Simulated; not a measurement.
# BNH4Te at 6 levels of theory: results, times and hardware

BNH4Te has 7 atoms, and is taken here as neutral and with spin multiplicity 1. A run at the CCSD(T)/def2-TZVPP level (168 basis functions) needed 52 s, on 2 threads of an Arm Neoverse V1.

Neighbour distances: B–N 1.23 Å, Te–H 1.65 to 1.66 Å, N–H 0.99 Å, B–H 1.17 Å. No bond of normal length joins BNH2 and H2Te, which come within 3.28 Å. Single points, computed with an electronic-structure code. Settings: def2-TZVPP (168 functions); core potential. Each one ran with 2 threads of an Arm Neoverse V1.

| Method | Energy (hartree) | Correlation energy (hartree) | HOMO–LUMO gap (eV) | Wall time | Notes |
| --- | --- | --- | --- | --- | --- |
| PBE-D4 | −349.92922 | – | – | 1.5 s |  |
| r²SCAN-D4 | −350.10006 | – | – | 3.1 s |  |
| B3LYP-D4 | −350.15791 | – | – | 2.2 s |  |
| PBE0-D4 | −349.95395 | – | 6.07 | 1.9 s |  |
| ωB97M-V | −349.97785 | – | – | 7.0 s |  |
| CCSD(T) | −349.29191 | −0.80949 | – | 52 s | 6 frozen orbitals |

On like hardware and at like settings, r²SCAN-D4 took about 2.1 times as long as PBE-D4, ωB97M-V about 4.7 times and CCSD(T) about 34 times.

The CCSD(T) run was launched with `dft run in.yaml --threads 2 --pin off --events-out ev --progress --plain --max-ram 4352MiB`.

Times are wall-clock times, each measured once on a shared host, where other jobs can slow it. The times of the program are those of a development build of December 2026. Unless noted, its times include a search for a lower state from other starts. Results belong to these settings; their convergence is not shown here.
